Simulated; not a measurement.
# Ga31Sb33: results and run times by method

The system is a supercell of composition Ga31Sb33. A run at the HSE06 level (64 atoms, 1×1×1 shifted k mesh) took 53 s, on one NVIDIA GB200 GPU and 8 threads of an Arm Neoverse V2. Every run below took under a minute.

Cell: 64 atoms, edges of 12.227 Å, angles of 90°, 28.56 Å³ per atom. Single point with forces, populations and analysis of states, run with an electronic-structure code. Settings: plane waves to 420 eV with PAW; a 1×1×1 shifted k mesh; no spin polarisation; symmetry off. HSE06 took 53 s on one NVIDIA GB200 GPU and 8 threads of an Arm Neoverse V2. Result: largest force 0.119 eV/Å.

At one k point in this cell, the results of HSE06 may be off.

Starting cell: 64 atoms, edges of 12.227 Å, angles of 90°, 28.56 Å³ per atom. Its atoms' positions may differ from those above. Relaxation of the atoms, computed with an electronic-structure code. Further output: populations. Settings: plane waves to 420 eV with PAW; a 1×1×1 shifted k mesh; no spin polarisation; symmetry off. PBEsol took 6.9 s on one NVIDIA GB200 GPU and 8 threads of an Arm Neoverse V2. Result: gap 0.49 eV.

The HSE06 run was launched with `dft run in.yaml --threads 8 --pin off --max-ram 118750MiB --runs-dir r --events-out ev --progress --plain --backend cuda --devices 0, --max-vram 170GiB`.

Times are wall-clock times, each measured once on a shared host, where other jobs can slow it. Other jobs may have used the GPU too. The times of the program are those of a development build of December 2026. Gaps lie between the cell's highest filled and lowest empty level on the k mesh. The results hold for the settings shown, and need not be converged.
